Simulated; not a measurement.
# CH9AlOSi2 at 2 levels of theory: results, times and hardware

CH9AlOSi2 (SMILES C[SiH2][SiH2][O][AlH2]) has 14 atoms, and is taken here as neutral and with spin multiplicity 1. A run at the r²SCAN-D4/def2-SVP level (127 basis functions) took 4.2 s, on 2 threads of an Intel Xeon at 2.5 GHz (Skylake/Cascade Lake). Every run below took under ten seconds.

Neighbour distances include: Si–Si 2.31 Å, Si–O 1.66 Å, Al–O 1.66 Å, Si–C 1.91 Å. Single points, run with an electronic-structure code. Each one ran with 2 threads of an Intel Xeon at 2.5 GHz (Skylake/Cascade Lake).

| Method | Basis | Energy (hartree) | Wall time | Notes |
| --- | --- | --- | --- | --- |
| r²SCAN-D4 | def2-SVP (127 functions) | −939.73876 | 4.2 s | no search from other starts |
| HF | STO-3G (46 functions) | −926.78424 | 0.51 s |  |

No ratio is drawn from the two times, since the runs differ in settings.

The r²SCAN-D4/def2-SVP run was launched with `dft run input.yaml --threads 2 --pin off --max-ram 4350MiB --events-out events.jsonl --progress --plain --runs-dir runs`.

Times are wall-clock times, each measured once on a host shared with other jobs, which makes it rough. The program was a development build of December 2026, and later builds may differ in speed. Unless noted, its times include a search for a lower state from other starts. Results belong to these settings; their convergence is not shown here.
